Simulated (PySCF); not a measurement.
# Timings for C2H5ClFGa: HF, CCSD and more

C2H5ClFGa (SMILES C[CH2][Ga]([F])[Cl]) has 10 atoms, and is taken here as neutral and with spin multiplicity 1. A run at the CCSD/3-21G level (72 basis functions) finished in 6.6 s in PySCF, on 1 thread of an Intel Xeon at 2.7 GHz. Every run below took under five minutes.

Neighbour distances include: Ga–Cl 2.10 Å, Ga–F 1.78 Å, Ga–C 2.07 Å, C–C 1.52 Å. Single points, computed with PySCF 2.14.0. Hardware for each run: 1 thread of an Intel Xeon at 2.7 GHz.
- HF (def2-SVP, 117 functions; also forces): 17 s; energy −2560.41134 hartree, HOMO–LUMO gap 13.23 eV, dipole 3.18 D
- B3LYP (6-31G*, 109 functions; Cartesian functions; also forces): 66 s; energy −2563.99094 hartree, HOMO–LUMO gap 6.89 eV, dipole 3.19 D
- PBE0 (def2-SVP, 117 functions; also forces): 63 s; energy −2563.09805 hartree, HOMO–LUMO gap 7.48 eV, dipole 3.01 D
- MP2 (6-311G**, 154 functions; 17 frozen orbitals; also forces): 99 s; energy −2561.82487 hartree, correlation energy −0.87361 hartree
- CCSD (3-21G, 72 functions; 17 frozen orbitals): 6.6 s; energy −2548.81000 hartree, correlation energy −0.41815 hartree

On like hardware and at like settings, PBE0/def2-SVP took about 3.6 times as long as HF/def2-SVP. No ratio to HF/def2-SVP is drawn for B3LYP/6-31G*, MP2/6-311G** or CCSD/3-21G, since the runs differ in settings.

The CCSD/3-21G run was launched with `OMP_NUM_THREADS=1 python run.py`.

Times are wall-clock times, each measured once on a host shared with other jobs, which makes it rough. Results belong to these settings; their convergence is not shown here.
